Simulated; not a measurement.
# How long does B3LYP take for C8H10O?

C8H10O (SMILES Cc1ccc(C)c(O)c1) has 19 atoms, and is taken here as neutral and with spin multiplicity 3, which need not be its ground state. A run at the B3LYP-D4/def2-TZVP level (339 basis functions) finished in 99 s, on 4 threads of an Arm Neoverse V1. Every run below took under five minutes.

Neighbour distances: C–O 1.37 Å, C–C 1.39 to 1.50 Å, O–H 0.96 Å, C–H 1.08 to 1.09 Å. Single point with forces, computed with an electronic-structure code. Settings: def2-TZVP (339 functions); unrestricted. B3LYP-D4 took 99 s on 4 threads of an Arm Neoverse V1. Result: energy −386.13548 hartree, dipole 0.97 D.

Another geometry was used too. Neighbour distances: C–O 1.36 Å, C–C 1.38 to 1.50 Å, O–H 0.96 Å, C–H 1.08 to 1.09 Å. Single point, computed with an electronic-structure code. Settings: def2-SVP (176 functions); unrestricted; no search from other starts. r²SCAN-D4 took 7.5 s on 4 threads of an Arm Neoverse V1. Result: energy −385.45365 hartree.

The B3LYP-D4/def2-TZVP run was launched with `dft run input.yaml --threads 4 --pin off --max-ram 11264MiB --backend cpu --events-out ev --progress --plain --runs-dir out`.

Each time is the wall time of a single run on a shared host, where other jobs can slow it. The program was a development build of December 2026, and later builds may differ in speed. Unless noted, its times include a search for a lower state from other starts. Results belong to these settings; their convergence is not shown here.
